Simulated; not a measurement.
# What MP2 and CCSD(T) cost for Si3H2F2

Si3H2F2 has 7 atoms, and is taken here as neutral and with spin multiplicity 1. A run at the CCSD(T)/def2-SVP level (92 basis functions) took 9.6 s, on 1 thread of an Arm Neoverse V2. Every run below took under a minute.

Neighbour distances: Si–Si 2.21 to 2.68 Å, Si–F 1.62 Å, Si–H 1.50 Å. Single points, computed with an electronic-structure code. Each one ran with 1 thread of an Arm Neoverse V2.
- MP2 (def2-TZVPP, 216 functions; 17 frozen orbitals): 9.9 s; energy −1067.83299 hartree, correlation energy −0.84517 hartree
- CCSD(T) (def2-SVP, 92 functions; 17 frozen orbitals): 9.6 s; energy −1067.11260 hartree, correlation energy −0.70426 hartree

No cost ratio is given, since the runs differ in settings.

The CCSD(T)/def2-SVP run was launched with `dft run input.yaml --threads 1 --pin off --max-ram 2610MiB --events-out events.jsonl --progress --plain --runs-dir runs`.

Each time is the wall time of a single run on a shared host, where other jobs can slow it. The program was a development build of December 2026, and later builds may differ in speed. Unless noted, its times include a search for a lower state from other starts. Results belong to these settings; their convergence is not shown here.
